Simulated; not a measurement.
# In13Ga3As16 at 2 levels of theory: results, times and hardware

The system is a periodic cell of composition In13Ga3As16. A run at the HSE06 level (64 atoms, 1×1×1 k mesh) took 93 s, on one NVIDIA GB300 GPU and 8 threads of an Arm Neoverse V2.

Cell: 64 atoms, space group P1, edges of 12.028 Å, angles of 90°, 27.19 Å³ per atom. Single point with forces, populations and analysis of states, computed with an electronic-structure code. Settings: plane waves to 420 eV with PAW; a 1×1×1 k mesh; no spin polarisation. HSE06 took 93 s on one NVIDIA GB300 GPU and 8 threads of an Arm Neoverse V2. Result: gap 0.56 eV, largest force 0.089 eV/Å.

Starting cell: 64 atoms, space group P1, edges of 12.012 Å, angles of 90°, 27.08 Å³ per atom. Relaxation of the atoms and part of the cell, run with an electronic-structure code. Further output: populations. Settings: plane waves to 420 eV with PAW; a 1×1×1 shifted k mesh; no spin polarisation. PBEsol took 16 s on one NVIDIA GB300 GPU and 8 threads of an Arm Neoverse V2. Result: relaxed volume 27.19 Å³/atom, gap 1.40 eV.

The HSE06 run was launched with `dft run in.yaml --threads 8 --pin off --max-ram 118750MiB --runs-dir r --events-out ev --progress --plain --backend cuda --devices 0,`.

Times are wall-clock times, each measured once on a shared host, where other jobs can slow it. Other jobs may have used the GPU too. The program was a development build of December 2026, and later builds may differ in speed. Gaps are read on the k mesh, which can miss the band edges. The results hold for the settings shown, and need not be converged.
